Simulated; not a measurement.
W32S63: results and run times by method

The system is a supercell of composition W32S63 with a charge of −1 per cell. A run at the HSE06 level (95 atoms, 1×1×1 shifted k mesh) needed 2.3 min, on one NVIDIA H100 GPU and 4 threads of an AMD EPYC 7R13 (Zen 3), building on an earlier run. Every run below took under five minutes.

Cell: 95 atoms, edges of 12.508, 12.508 and 12.165 Å, angles of 90°, 90° and 120°, 17.35 Å³ per atom. Single points with forces, run with an electronic-structure code. Settings: spin-polarised; total moment held. Each one ran with one NVIDIA H100 GPU and 4 threads of an AMD EPYC 7R13 (Zen 3).

Method  Basis                         k mesh         Gap (eV)  Largest force (eV/Å)  Net moment (μB)  Wall time  Notes
PBE     PAW (an earlier set), 420 eV  2×2×2 shifted  0.19      0.049                 1.00             43 s       started from an earlier run; also populations, field gradients and analysis of states
r²SCAN  PAW (an earlier set), 500 eV  1×1×1 shifted  0.40      0.296                 1.00             12 s
HSE06   PAW (an earlier set), 420 eV  1×1×1 shifted  –         0.534                 –                2.3 min    started from an earlier run; also populations, field gradients and analysis of states

No ratio to PBE is drawn for r²SCAN or HSE06, since the runs differ in settings. At one k point in this cell, the results of HSE06 may be off.

Each time is the wall time of a single run on a shared host, where other jobs can slow it. Other jobs may have used the GPU too. The times of the program are those of a development build of December 2026. With spin, its times can include a search for a lower state. Gaps lie between the cell's highest filled and lowest empty level on the k mesh. The results hold for the settings shown, and need not be converged.
